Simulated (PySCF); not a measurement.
# C4H10O3Si at 2 levels of theory: results, times and hardware

C4H10O3Si (SMILES CO[SiH2]OCC(C)=O) has 18 atoms, and is taken here as neutral and with spin multiplicity 1. An NMR calculation at the B3LYP/pcSseg-1 level (193 basis functions) needed 25 s in PySCF, on 1 thread of an Arm Neoverse V1.

Neighbour distances include: Si–O 1.66 to 1.67 Å, C–O 1.21 to 1.40 Å, C–C 1.50 to 1.51 Å, Si–H 1.49 Å. NMR calculations, computed with PySCF 2.14.0 (with in-house routines). Settings: pcSseg-1 (193 functions); density fitting. Each one ran with 1 thread of an Arm Neoverse V1.
- B3LYP: 25 s; mean C shielding 87.0 ppm, mean H shielding 27.78 ppm, HOMO–LUMO gap 6.21 eV
- PBE0 (also field gradients and fields on a grid): 35 s; mean C shielding 92.8 ppm, mean H shielding 27.66 ppm, HOMO–LUMO gap 6.70 eV

No ratio is drawn from the two times, since the runs differ in settings.

Times are wall-clock times, each measured once on a host shared with other jobs, which makes it rough. The results hold for the settings shown, and need not be converged.
